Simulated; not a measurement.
# C5H5NOS2: results and run times by method

C5H5NOS2 (SMILES S=c1ccoc(CS)n1) has 14 atoms, and is taken here as neutral and with spin multiplicity 1. A run at the CCSD(T)/def2-SVP level (159 basis functions) took 60 s, on 4 threads of an Arm Neoverse V1.

Neighbour distances include: C–S 1.65 to 1.84 Å, C–O 1.36 Å, C–N 1.28 to 1.40 Å, C–C 1.35 to 1.50 Å. Single points, computed with an electronic-structure code. Each run used 4 threads of an Arm Neoverse V1.
- MP2 (def2-TZVPP, 371 functions; 17 frozen orbitals): 19 s; energy −1118.28406 hartree, correlation energy −1.55242 hartree
- CCSD(T) (def2-SVP, 159 functions; 17 frozen orbitals): 60 s; energy −1117.44132 hartree, correlation energy −1.35537 hartree

No ratio is drawn from the two times, since the runs differ in settings.

Another geometry was used too. Neighbour distances include: C–S 1.64 to 1.84 Å, C–O 1.35 to 1.36 Å, C–N 1.27 to 1.38 Å, C–C 1.34 to 1.49 Å. Single point, computed with an electronic-structure code. Settings: def2-SVP (159 functions); no search from other starts. r²SCAN-D4 took 3.3 s on 4 threads of an Arm Neoverse V1. Result: energy −1119.15258 hartree.

The CCSD(T)/def2-SVP run was launched with `dft run input.yaml --threads 4 --pin off --max-ram 7830MiB --events-out events.jsonl --progress --plain --runs-dir runs`.

Each time is the wall time of a single run on a host shared with other jobs, which makes it rough. The times of the program are those of a development build of December 2026. Unless noted, its times include a search for a lower state from other starts. The results hold for the settings shown, and need not be converged.
